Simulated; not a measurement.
# The cost of calculations on CH6BCl2N

CH6BCl2N has 11 atoms, and is taken here as neutral and with spin multiplicity 1. A run at the CCSD(T)/def2-TZVPP level (261 basis functions) finished in 92 s, on 8 threads of an Arm Neoverse V1. Every run below took under five minutes.

Neighbour distances include: B–Cl 1.76 to 1.77 Å, C–N 1.44 Å, B–N 1.38 Å, N–H 1.01 Å. No bond of normal length joins CH4BCl2N and H2, which come within 3.10 Å. The geometry need not be a minimum. Single points, computed with an electronic-structure code. Hardware for each run: 8 threads of an Arm Neoverse V1.

| Method | Basis | Energy (hartree) | Correlation energy (hartree) | HOMO–LUMO gap (eV) | Wall time | Notes |
| --- | --- | --- | --- | --- | --- | --- |
| LDA | def2-TZVPP (261 functions) | −1037.78632 | – | – | 0.80 s |  |
| PBE-D4 | def2-TZVPP (261 functions) | −1041.35755 | – | – | 1.1 s |  |
| B97M-V | def2-TZVPP (261 functions) | −1041.66116 | – | – | 5.5 s |  |
| r²SCAN-D4 | def2-TZVPP (261 functions) | −1041.76359 | – | – | 2.5 s |  |
| HF | STO-3G (39 functions) | −1028.26889 | – | – | 0.10 s |  |
| B3LYP-D4 | def2-TZVPP (261 functions) | −1041.95077 | – | – | 1.6 s |  |
| PBE0-D4 | def2-TZVPP (261 functions) | −1041.44926 | – | 8.19 | 1.9 s |  |
| ωB97M-V | def2-TZVPP (261 functions) | −1041.78697 | – | – | 5.5 s |  |
| PBE-QIDH | def2-TZVPP (261 functions) | −1041.26184 | – | – | 3.2 s | 13 frozen orbitals |
| MP2 | def2-QZVPP (491 functions) | −1040.66512 | −0.96699 | – | 12 s | 13 frozen orbitals |
| RPA@PBE | def2-TZVPP (261 functions) | −1041.09570 | −1.48283 | – | 3.0 s | 13 frozen orbitals |
| CCSD(T) | def2-TZVPP (261 functions) | −1040.65678 | −0.98997 | – | 92 s | 13 frozen orbitals |

With matching settings and hardware, PBE-QIDH/def2-TZVPP took about 2.8 times as long as PBE-D4/def2-TZVPP, RPA@PBE/def2-TZVPP about 2.6 times and CCSD(T)/def2-TZVPP about 80 times. No ratio to PBE-D4/def2-TZVPP is drawn for MP2/def2-QZVPP, since the runs differ in settings.

The CCSD(T)/def2-TZVPP run was launched with `dft run in.yaml --threads 8 --pin off --events-out ev --progress --plain --max-ram 19148MiB`.

Each time is the wall time of a single run on a shared host, where other jobs can slow it. The times of the program are those of a development build of December 2026. Unless noted, its times include a search for a lower state from other starts. Results belong to these settings; their convergence is not shown here.
